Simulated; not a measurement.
The cost of calculations on PaInO4

The system is a crystal of composition PaInO4. A run at the dielectric-dependent PBE hybrid level (6 atoms, 4×4×4 k mesh) finished in 19 s, on 8 threads of an Arm Neoverse V2. Every run below took under a minute.

Cell: 6 atoms, space group P4/mmm, edges of 3.796, 3.796 and 5.294 Å, angles of 90°, 12.71 Å³ per atom. Single points with forces, stress, populations and fields on a grid, computed with an electronic-structure code. Settings: plane waves to 420 eV with PAW; a 4×4×4 k mesh; no spin polarisation. Each run used 8 threads of an Arm Neoverse V2.

Method                           Gap (eV)  Pressure (GPa)  Largest force (eV/Å)  Wall time  Notes
PBE                              1.74      0.0             0.000                 0.76 s
dielectric-dependent PBE hybrid  3.12      −5.2            0.056                 19 s       also DOS

No ratio is drawn from the two times, since the runs differ in settings. The gap is 1.38 eV wider with dielectric-dependent PBE hybrid than with PBE.

The starting cell is the same as above. Relaxation at fixed volume, computed with an electronic-structure code. Settings: plane waves to 500 eV with PAW; a 6×6×4 k mesh; no spin polarisation. r²SCAN-D3(BJ)-ATM took 12 s on 8 threads of an Arm Neoverse V1. Result: gap 2.30 eV.

The dielectric-dependent PBE hybrid run was launched with:
    dft run input.yaml --threads 8 --pin off --max-ram 12288MiB --backend cpu --events-out ev --progress --plain --runs-dir out

Each time is the wall time of a single run on a shared host, where other jobs can slow it. The times of the program are those of a development build of December 2026. Gaps are read on the k mesh, which can miss the band edges. Results belong to these settings; their convergence is not shown here.
